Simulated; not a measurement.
# The cost of calculations on Y

The system is a crystal of composition Y. A run at the PBE0 level (2 atoms, 10×10×6 k mesh) needed 10 s, on one NVIDIA H100 GPU and 2 threads of an AMD EPYC 7R13 (Zen 3).

Starting cell: 2 atoms, space group P6_3/mmc, edges of 3.647, 3.647 and 5.731 Å, angles of 90°, 90° and 120°, 33.01 Å³ per atom. Relaxations of cell and atoms, run with an electronic-structure code. Settings: no spin polarisation.

| Method | Basis | k mesh | Relaxed volume (Å³/atom) | Gap (eV) | Wall time | Hardware |
| --- | --- | --- | --- | --- | --- | --- |
| PBE | PAW, 420 eV | 8×8×5 | 32.92 | none | 3.1 s | 2 threads, Arm Neoverse V2 |
| PBEsol | PAW, 420 eV | 8×8×5 | 31.33 | none | 2.3 s | 2 threads, Arm Neoverse V2 |
| r²SCAN | PAW, 500 eV | 8×8×5 | 33.57 | none | 8.2 s | 2 threads, Arm Neoverse V2 |
| PBEsol0 | PAW, 420 eV | 4×4×3 | 33.23 | none | 2.6 min | 2 threads, Intel Xeon at 2.5 GHz (Skylake/Cascade Lake) |

No ratio to PBE is drawn for r²SCAN or PBEsol0, since the runs differ in hardware or settings.

Another cell: 2 atoms, space group P6_3/mmc, edges of 3.595, 3.595 and 5.605 Å, angles of 90°, 90° and 120°, 31.38 Å³ per atom. Single points with forces and populations, computed with an electronic-structure code. Settings: a 10×10×6 k mesh; no spin polarisation.

| Method | Basis | Gap (eV) | Wall time | Hardware |
| --- | --- | --- | --- | --- |
| PBE | PAW, 420 eV | none | 1.6 s | 1 × NVIDIA H100 + 2 threads, AMD EPYC 7R13 (Zen 3) |
| r²SCAN | PAW, 500 eV | none | 1.8 s | 1 × NVIDIA GB300 + 8 threads, Arm Neoverse V2 |
| PBE0 | PAW, 420 eV | none | 10 s | 1 × NVIDIA H100 + 2 threads, AMD EPYC 7R13 (Zen 3) |

No ratio to PBE is drawn for r²SCAN or PBE0, because of different hardware or settings or a GPU on a shared host.

The PBE0 run was launched with `dft run in.yaml --threads 2 --pin off --max-ram 20900MiB --runs-dir r --events-out ev --progress --plain --backend cuda --devices 0, --max-vram 18GiB`.

Each time is the wall time of a single run on a shared host, where other jobs can slow it. Other jobs may have used the GPU too. The program was a development build of December 2026, and later builds may differ in speed. The 4×4×3 mesh is coarse, and a denser one would cost more. The results hold for the settings shown, and need not be converged.
